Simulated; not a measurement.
BGeNH6O at 2 levels of theory: results, times and hardware

BGeNH6O (SMILES N.[H][Ge-]=[O+]B) has 10 atoms, and is taken here as neutral and with spin multiplicity 1. A run at the r²SCAN-D4/def2-SVP level (104 basis functions) finished in 3.6 s, on 2 threads of an Intel Xeon at 2.5 GHz (Skylake/Cascade Lake). Every run below took under ten seconds.

Neighbour distances include: Ge–O 1.77 Å, B–O 1.31 Å, Ge–H 1.68 Å, N–H 1.01 Å. No bond of normal length joins BGeH3O and NH3, which come within 2.43 Å. Single points, run with an electronic-structure code. Each one ran with 2 threads of an Intel Xeon at 2.5 GHz (Skylake/Cascade Lake).

Method     Basis                     Energy (hartree)  Wall time  Notes
r²SCAN-D4  def2-SVP (104 functions)  −2234.99760       3.6 s      no search from other starts
HF         STO-3G (39 functions)     −2207.21029       1.1 s

No cost ratio is given, since the runs differ in settings.

The r²SCAN-D4/def2-SVP run was launched with:
    dft run input.yaml --threads 2 --pin off --max-ram 4350MiB --events-out events.jsonl --progress --plain --runs-dir runs

Times are wall-clock times, each measured once on a shared host, where other jobs can slow it. The times of the program are those of a development build of December 2026. Unless noted, its times include a search for a lower state from other starts. Results belong to these settings; their convergence is not shown here.
